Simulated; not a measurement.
# Timings for Pd2O: PBE, CCSD(T) and more

Pd2O has 3 atoms, and is taken here with a charge of +1 and with spin multiplicity 4, which need not be its ground state. A run at the CCSD(T)/def2-TZVPP level (143 basis functions) needed 42 s, on 4 threads of an Arm Neoverse V2, building on an earlier run. Every run below took under a minute.

Neighbour distances: Pd–O 1.86 Å. Single points, computed with an electronic-structure code. Settings: unrestricted; no search from other starts; core potential; started from an earlier run. Each one ran with 4 threads of an Arm Neoverse V2.

| Method | Basis | Energy (hartree) | Correlation energy (hartree) | Wall time | Notes |
| --- | --- | --- | --- | --- | --- |
| LDA | def2-TZVP (111 functions) | −329.76474 | – | 0.80 s |  |
| PBE-D4 | def2-TZVP (111 functions) | −330.72214 | – | 1.6 s |  |
| r²SCAN-D4 | def2-TZVP (111 functions) | −330.79418 | – | 3.9 s |  |
| B3LYP-D4 | def2-TZVP (111 functions) | −330.82776 | – | 5.5 s |  |
| LC-ωPBE | def2-TZVP (111 functions) | −330.70573 | – | 4.7 s |  |
| ωB97M-V | def2-TZVP (111 functions) | −330.54984 | – | 21 s |  |
| MP2 | def2-TZVP (111 functions) | −329.79065 | −1.05203 | 1.4 s | 1 frozen orbital |
| RPA@PBE | def2-TZVP (111 functions) | −330.20256 | −1.67036 | 2.8 s | 1 frozen orbital |
| CCSD(T) | def2-TZVPP (143 functions) | −330.16757 | −1.42328 | 42 s | 1 frozen orbital |

No ratio to PBE-D4/def2-TZVP is drawn for the higher levels, because of different settings or a start from an earlier run. The T1 diagnostic reaches 0.060, so coupled cluster is less dependable here than usual.

The CCSD(T)/def2-TZVPP run was launched with `dft run in.yaml --threads 4 --pin off --events-out ev --progress --plain --max-ram 3916MiB`.

Each time is the wall time of a single run on a host shared with other jobs, which makes it rough. The program was a development build of December 2026, and later builds may differ in speed. Results belong to these settings; their convergence is not shown here.
